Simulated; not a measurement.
# How long does CAM-B3LYP take for CH4BInO?

CH4BInO (SMILES [InH2][B]1CO1) has 8 atoms, and is taken here as neutral and with spin multiplicity 3, which need not be its ground state. A run at the CAM-B3LYP-D3(BJ)-ATM/ANO-RCC-VTZP level (214 basis functions) took 83 s, on 2 threads of an Arm Neoverse V1.

Neighbour distances include: In–B 2.23 Å, C–O 1.48 Å, B–O 1.34 Å, B–C 1.53 Å. Single points with forces, computed with an electronic-structure code. Settings: unrestricted. Each one ran with 2 threads of an Arm Neoverse V1.
- CAM-B3LYP-D3(BJ)-ATM (ANO-RCC-VTZP, 214 functions): 83 s; energy −6021.70608 hartree, dipole 4.19 D
- r²SCAN0 (STO-3G, 46 functions; scalar-relativistic): 6.5 s; energy −5919.90038 hartree, dipole 2.47 D

No ratio is drawn from the two times, since the runs differ in settings.

The CAM-B3LYP-D3(BJ)-ATM/ANO-RCC-VTZP run was launched with `dft run in.yaml --threads 2 --pin off --events-out ev --progress --plain --max-ram 4352MiB`.

Times are wall-clock times, each measured once on a shared host, where other jobs can slow it. The program was a development build of December 2026, and later builds may differ in speed. Unless noted, its times include a search for a lower state from other starts. Results belong to these settings; their convergence is not shown here.
